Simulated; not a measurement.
# Timings for C4H12N: r²SCAN and PBE0

C4H12N (SMILES CC(C)(C)[NH3+]) has 17 atoms, and is taken here with a charge of +1 and with spin multiplicity 3, which need not be its ground state. A run at the PBE0/def2-SVPD level (196 basis functions) needed 2.2 min, on 2 threads of an Intel Xeon Platinum 8488C (Sapphire Rapids).

Neighbour distances: C–N 1.53 Å, C–C 1.52 Å, N–H 1.03 Å, C–H 1.10 Å. Single point, run with an electronic-structure code. Settings: def2-SVPD (196 functions); unrestricted. PBE0 took 2.2 min on 2 threads of an Intel Xeon Platinum 8488C (Sapphire Rapids). Result: energy −213.44857 hartree.

Another geometry was used too. Neighbour distances: C–N 1.53 Å, C–C 1.52 Å, N–H 1.03 Å, C–H 1.09 Å. Single point, computed with an electronic-structure code. Settings: def2-SVP (130 functions); unrestricted; no search from other starts. r²SCAN-D4 took 7.5 s on 2 threads of an Intel Xeon Platinum 8488C (Sapphire Rapids). Result: energy −213.55513 hartree.

The PBE0/def2-SVPD run was launched with `dft run input.yaml --threads 2 --pin off --max-ram 4350MiB --events-out events.jsonl --progress --plain --runs-dir runs`.

Each time is the wall time of a single run on a host shared with other jobs, which makes it rough. The times of the program are those of a development build of December 2026. Unless noted, its times include a search for a lower state from other starts. The results hold for the settings shown, and need not be converged.
